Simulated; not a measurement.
# How long does CCSD(T) take for CH2ClGa?

CH2ClGa has 5 atoms, and is taken here as neutral and with spin multiplicity 1. A run at the CCSD(T)/def2-TZVPP level (149 basis functions) needed 21 s, on 4 threads of an Arm Neoverse N1.

Neighbour distances: Ga–Cl 2.11 Å, Ga–C 1.82 Å, C–H 1.09 Å. The geometry need not be a minimum. Single points, run with an electronic-structure code. Each run used 4 threads of an Arm Neoverse N1.

| Method | Basis | Energy (hartree) | Correlation energy (hartree) | HOMO–LUMO gap (eV) | Wall time | Notes |
| --- | --- | --- | --- | --- | --- | --- |
| BLYP-D4 | def2-TZVPP (149 functions) | −2424.43209 | – | – | 1.4 s |  |
| PBE-D4 | def2-TZVPP (149 functions) | −2423.84316 | – | – | 1.4 s |  |
| B97M-V | def2-TZVPP (149 functions) | −2423.88240 | – | – | 5.5 s |  |
| r²SCAN-D4 | def2-TZVPP (149 functions) | −2424.30555 | – | – | 3.1 s |  |
| B3LYP-D4 | def2-TZVPP (149 functions) | −2424.44332 | – | – | 1.9 s |  |
| PBE0-D4 | def2-TZVPP (149 functions) | −2423.91730 | – | 4.26 | 1.9 s |  |
| ωB97M-V | def2-TZVPP (149 functions) | −2424.21907 | – | – | 6.0 s |  |
| B2PLYP | def2-TZVPP (149 functions) | −2423.83979 | – | – | 3.3 s | 15 frozen orbitals |
| MP2 | def2-QZVPP (276 functions) | −2422.69012 | −0.85864 | – | 10 s | 15 frozen orbitals |
| RPA@PBE | def2-TZVPP (149 functions) | −2422.65121 | −0.92541 | – | 3.0 s | 15 frozen orbitals |
| CCSD(T) | def2-TZVPP (149 functions) | −2422.40517 | −0.62847 | – | 21 s | 15 frozen orbitals |

At the same numerical settings on the same kind of machine, B2PLYP/def2-TZVPP took about 2.3 times as long as PBE-D4/def2-TZVPP, RPA@PBE/def2-TZVPP about 2.1 times and CCSD(T)/def2-TZVPP about 14 times. No ratio to PBE-D4/def2-TZVPP is drawn for MP2/def2-QZVPP, since the runs differ in settings.

The CCSD(T)/def2-TZVPP run was launched with `dft run in.yaml --threads 4 --pin off --events-out ev --progress --plain --max-ram 9574MiB`.

Times are wall-clock times, each measured once on a shared host, where other jobs can slow it. The program was a development build of December 2026, and later builds may differ in speed. Unless noted, its times include a search for a lower state from other starts. Results belong to these settings; their convergence is not shown here.
